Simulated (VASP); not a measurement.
# LiV3O4F8 at 2 levels of theory: results, times and hardware

The system is a periodic cell of composition LiV3O4F8. A run at the r²SCAN level (16 atoms, 4×4×3 k mesh) took 9.3 min in VASP, with 4 MPI ranks on an Intel Xeon 6975P-C (Granite Rapids).

Cell: 16 atoms, space group P1, edges of 5.440, 5.839 and 6.979 Å, angles of 103.2°, 103.6° and 92.8°, 13.03 Å³ per atom. Single points with forces, stress and field gradients, computed with VASP 6.6.1. Settings: a 4×4×3 k mesh; no spin polarisation.
- PBE (plane waves to 650 eV with PAW (F, Li_sv, O, V_sv)): 12 min with 1 MPI rank on an Intel Xeon Platinum 8559C (Emerald Rapids); gap 1.64 eV, pressure −3.2 GPa, largest force 0.992 eV/Å
- r²SCAN (plane waves to 720 eV with PAW (F, Li_sv, O, V_sv)): 9.3 min with 4 MPI ranks on an Intel Xeon 6975P-C (Granite Rapids); gap 1.85 eV, pressure −7.4 GPa, largest force 1.287 eV/Å

No cost ratio is given, since the runs differ in hardware and settings. The forces show that the atoms are well away from equilibrium. The time of r²SCAN includes a first step with PBE, which took 3.3 min.

Each step of the r²SCAN run was launched with `mpirun -np 4 vasp_std > vasp.out`.

Each time is the wall time of a single run on a shared host, where other jobs can slow it. Gaps are read on the k mesh, which can miss the band edges. The results hold for the settings shown, and need not be converged.
